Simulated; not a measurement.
# Mg13Al16: results and run times by method

The system is a periodic cell of composition Mg13Al16. A run at the r²SCAN level (29 atoms, 5×5×5 k mesh) needed 3.0 min, on 1 thread of an Arm Neoverse V1.

Cell: 29 atoms, space group I-43m, edges of 9.027 Å, angles of 109.5°, 19.53 Å³ per atom. Single points with forces, stress, populations and field gradients, computed with an electronic-structure code. Settings: a 5×5×5 k mesh; no spin polarisation. Hardware for each run: 1 thread of an Arm Neoverse V1.
- PBE (plane waves to 420 eV with PAW; also fields on a grid): 1.8 min; no gap, pressure 0.0 GPa, largest force 0.278 eV/Å
- r²SCAN (plane waves to 500 eV with PAW): 3.0 min; no gap, pressure −1.4 GPa, largest force 0.363 eV/Å

No ratio is drawn from the two times, since the runs differ in settings.

The r²SCAN run was launched with `dft run input.yaml --threads 1 --pin off --max-ram 2560MiB --backend cpu --events-out ev --progress --plain --runs-dir out`.

Each time is the wall time of a single run on a shared host, where other jobs can slow it. The times of the program are those of a development build of December 2026. The results hold for the settings shown, and need not be converged.
